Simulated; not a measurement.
# CH6OSi2: results and run times by method

CH6OSi2 has 10 atoms, and is taken here with a charge of +1 and with spin multiplicity 2. A run at the PBE0/def2-TZVPD level (217 basis functions) finished in 38 s, on 2 threads of an Intel Xeon Platinum 8259CL (Cascade Lake).

Neighbour distances include: Si–Si 2.55 Å, Si–O 1.72 Å, Si–C 1.92 Å, Si–H 1.50 Å. Single point, computed with an electronic-structure code. Settings: def2-TZVPD (217 functions); unrestricted. PBE0 took 38 s on 2 threads of an Intel Xeon Platinum 8259CL (Cascade Lake). Result: energy −695.30949 hartree.

Another geometry was used too. Neighbour distances include: Si–Si 2.48 Å, Si–O 1.68 Å, Si–C 1.89 Å, Si–H 1.49 Å. Single point with forces, computed with an electronic-structure code. Settings: pcseg-2 (212 functions); unrestricted. B97M-V took 3.4 min on 2 threads of an Arm Neoverse V1. Result: energy −695.51339 hartree.

The PBE0/def2-TZVPD run was launched with `dft run input.yaml --threads 2 --pin off --max-ram 4350MiB --events-out events.jsonl --progress --plain --runs-dir runs`.

Times are wall-clock times, each measured once on a host shared with other jobs, which makes it rough. The program was a development build of December 2026, and later builds may differ in speed. Unless noted, its times include a search for a lower state from other starts. The results hold for the settings shown, and need not be converged.
